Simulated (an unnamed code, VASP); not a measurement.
# Be16Se9S7 at 2 levels of theory: results, times and hardware

The system is an interface cell of composition Be16Se9S7. A run at the HSE06+SOC level (32 atoms, 4×4×1 k mesh) needed 1.7 min in the unnamed code, on one NVIDIA GB300 GPU and 8 threads of an Arm Neoverse V2.

Cell: 32 atoms, edges of 3.421, 3.421 and 41.017 Å, angles of 90°. Single point with forces, populations and analysis of states, computed with the unnamed code. Settings: plane waves to 420 eV with PAW; a 4×4×1 k mesh; noncollinear spin. HSE06+SOC took 1.7 min on one NVIDIA GB300 GPU and 8 threads of an Arm Neoverse V2. Result: gap 2.71 eV, largest force 0.027 eV/Å.

The cell is the same as above. Single point with forces and stress, run with VASP 6.6.1. Settings: plane waves to 520 eV with PAW (Be, S, Se); a 6×6×1 k mesh; no spin polarisation. PBEsol result: gap 1.88 eV, largest force 0.011 eV/Å.

The HSE06+SOC run was launched with `dft run in.yaml --threads 8 --pin off --max-ram 118750MiB --runs-dir r --events-out ev --progress --plain --backend cuda --devices 0,`.

Each time is the wall time of a single run on a shared host, where other jobs can slow it. Other jobs may have used the GPU too. The unnamed code was a development build of December 2026, and later builds may differ in speed. With spin, its times can include a search for a lower state. Gaps lie between the cell's highest filled and lowest empty level on the k mesh. The results hold for the settings shown, and need not be converged.
